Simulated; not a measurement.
CH5GeSi at 3 levels of theory: results, times and hardware

CH5GeSi (SMILES [CH3][Ge]=[SiH2]) has 8 atoms, and is taken here as neutral and with spin multiplicity 2. A run at the CCSD(T)/def2-SVP level (89 basis functions) took 16 s, on 2 threads of an Arm Neoverse V1. Every run below took under a minute.

Neighbour distances: Ge–Si 2.37 Å, Ge–C 2.01 Å, Si–H 1.50 Å, C–H 1.10 Å. Single points, computed with an electronic-structure code. Settings: unrestricted. Each run used 2 threads of an Arm Neoverse V1.

Method   Basis                       Energy (hartree)  Correlation energy (hartree)  Wall time  Notes
MP2      def2-TZVPP (191 functions)  −2405.55866       −0.51740                      9.0 s      15 frozen orbitals
CCSD(T)  def2-SVP (89 functions)     −2405.12855       −0.49753                      16 s       15 frozen orbitals

No ratio is drawn from the two times, since the runs differ in settings.

Another geometry was used too. Neighbour distances: Ge–Si 2.31 Å, Ge–C 2.04 Å, Si–H 1.47 to 1.48 Å, C–H 1.09 Å. Single point, computed with an electronic-structure code. Settings: def2-SVP (89 functions); unrestricted; no search from other starts. r²SCAN-D4 took 3.3 s on 2 threads of an Arm Neoverse V1. Result: energy −2407.09818 hartree.

The CCSD(T)/def2-SVP run was launched with:
    dft run input.yaml --threads 2 --pin off --max-ram 4350MiB --events-out events.jsonl --progress --plain --runs-dir runs

Times are wall-clock times, each measured once on a host shared with other jobs, which makes it rough. The times of the program are those of a development build of December 2026. Unless noted, its times include a search for a lower state from other starts. Results belong to these settings; their convergence is not shown here.
